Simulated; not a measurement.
# What r²SCAN and PBE0 cost for CH5AlN

CH5AlN (SMILES [CH3][Al+][NH2]) has 8 atoms, and is taken here with a charge of +1 and with spin multiplicity 3, which need not be its ground state. A run at the PBE0/def2-TZVPD level (162 basis functions) finished in 37 s, on 1 thread of an AMD EPYC (Zen 3).

Neighbour distances: Al–N 1.73 Å, Al–C 1.91 Å, N–H 1.02 Å, C–H 1.10 Å. Single point, run with an electronic-structure code. Settings: def2-TZVPD (162 functions); unrestricted. PBE0 took 37 s on 1 thread of an AMD EPYC (Zen 3). Result: energy −337.70377 hartree.

Another geometry was used too. Neighbour distances: Al–N 1.75 Å, Al–C 1.96 Å, N–H 1.02 Å, C–H 1.10 Å. Single point, computed with an electronic-structure code. Settings: def2-SVP (71 functions); unrestricted; no search from other starts. r²SCAN-D4 took 9.3 s on 1 thread of an AMD EPYC (Zen 3). Result: energy −337.65541 hartree.

The PBE0/def2-TZVPD run was launched with `dft run input.yaml --threads 1 --pin off --max-ram 2610MiB --events-out events.jsonl --progress --plain --runs-dir runs`.

Each time is the wall time of a single run on a host shared with other jobs, which makes it rough. The times of the program are those of a development build of December 2026. Unless noted, its times include a search for a lower state from other starts. Results belong to these settings; their convergence is not shown here.
